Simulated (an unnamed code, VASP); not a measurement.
# Mg8O7: results and run times by method

The system is a supercell of composition Mg8O7 with a charge of +1 per cell. A run at the r²SCAN level (15 atoms, 5×5×5 k mesh) finished in 21 min in VASP, with 1 MPI rank on an Intel Xeon Platinum 8481C (Sapphire Rapids).

Starting cell: 15 atoms, edges of 6.016 Å, angles of 60°, 10.26 Å³ per atom. Relaxation of the atoms, computed with the unnamed code. Further output: populations. Settings: plane waves to 420 eV with PAW; a 2×2×2 k mesh; spin-polarised; PBE. Result: no gap, net moment 0.25 μB.

Another structure of this composition: 15 atoms, edges of 5.905 Å, angles of 60°, 9.71 Å³ per atom. Single point with forces, stress and populations, computed with VASP 6.6.1. Settings: plane waves to 580 eV with PAW (Mg, O); a 5×5×5 k mesh; spin-polarised. r²SCAN took 21 min with 1 MPI rank on an Intel Xeon Platinum 8481C (Sapphire Rapids). Result: no gap, largest force 1.917 eV/Å, net moment 0.96 μB.

The forces show that the atoms are well away from equilibrium. The time of r²SCAN includes a first step with PBE, which took 6.0 min.

Each step of the r²SCAN run was launched with `mpirun -np 1 vasp_std > vasp.out`.

Times are wall-clock times, each measured once on a host shared with other jobs, which makes it rough. The 2×2×2 mesh is coarse, and a denser one would cost more. The results hold for the settings shown, and need not be converged.
